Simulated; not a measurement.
# Timings for C6H9F2: HF and r²SCAN

C6H9F2 (SMILES CC[C+](C)C(F)=CF) has 17 atoms, and is taken here with a charge of +1 and with spin multiplicity 1. A run at the r²SCAN-D4/def2-SVP level (157 basis functions) finished in 2.1 s, on 4 threads of an Arm Neoverse V1. Every run below took under ten seconds.

Neighbour distances: C–F 1.29 to 1.34 Å, C–C 1.37 to 1.55 Å, C–H 1.08 to 1.10 Å. Single points, run with an electronic-structure code. Each run used 4 threads of an Arm Neoverse V1.

| Method | Basis | Energy (hartree) | Wall time | Notes |
| --- | --- | --- | --- | --- |
| r²SCAN-D4 | def2-SVP (157 functions) | −432.86385 | 2.1 s | no search from other starts |
| HF | STO-3G (49 functions) | −425.49613 | 0.22 s |  |

No cost ratio is given, since the runs differ in settings.

The r²SCAN-D4/def2-SVP run was launched with `dft run input.yaml --threads 4 --pin off --max-ram 7830MiB --events-out events.jsonl --progress --plain --runs-dir runs`.

Each time is the wall time of a single run on a host shared with other jobs, which makes it rough. The program was a development build of December 2026, and later builds may differ in speed. Unless noted, its times include a search for a lower state from other starts. Results belong to these settings; their convergence is not shown here.
